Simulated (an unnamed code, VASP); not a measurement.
# RbK2Cl3 at 2 levels of theory: results, times and hardware

The system is a crystal of composition RbK2Cl3. A relaxation of cell and atoms at the r²SCAN+rVV10 level (6 atoms, 4×4×4 k mesh) finished in 69 min in VASP, with 1 MPI rank on an AMD EPYC (Zen 5).

Starting cell: 6 atoms, space group R-3m, edges of 6.418 Å, angles of 80.9°, 42.56 Å³ per atom. Relaxation of cell and atoms, run with VASP 6.6.1. Settings: plane waves to 600 eV with PAW (Cl, K_sv, Rb_sv); a 4×4×4 k mesh; no spin polarisation. r²SCAN+rVV10 took 69 min with 1 MPI rank on an AMD EPYC (Zen 5). Result: relaxed volume 41.43 Å³/atom, gap 4.29 eV.

The time of r²SCAN+rVV10 includes a first step with PBE, which took 84 s.

Starting cell: 6 atoms, space group P1, edges of 6.406, 6.331 and 6.574 Å, angles of 81.2°, 81° and 81.5°, 43.02 Å³ per atom. Relaxation of cell and atoms, computed with the unnamed code. Settings: plane waves to 420 eV with PAW; a 4×4×4 k mesh; no spin polarisation; PBEsol. Result: relaxed volume 31.94 Å³/atom, gap 4.76 eV.

Each step of the r²SCAN+rVV10 run was launched with `mpirun -np 1 vasp_std > vasp.out`.

Each time is the wall time of a single run on a host shared with other jobs, which makes it rough. The unnamed code was a development build of December 2026. Gaps are read on the k mesh, which can miss the band edges. Results belong to these settings; their convergence is not shown here.
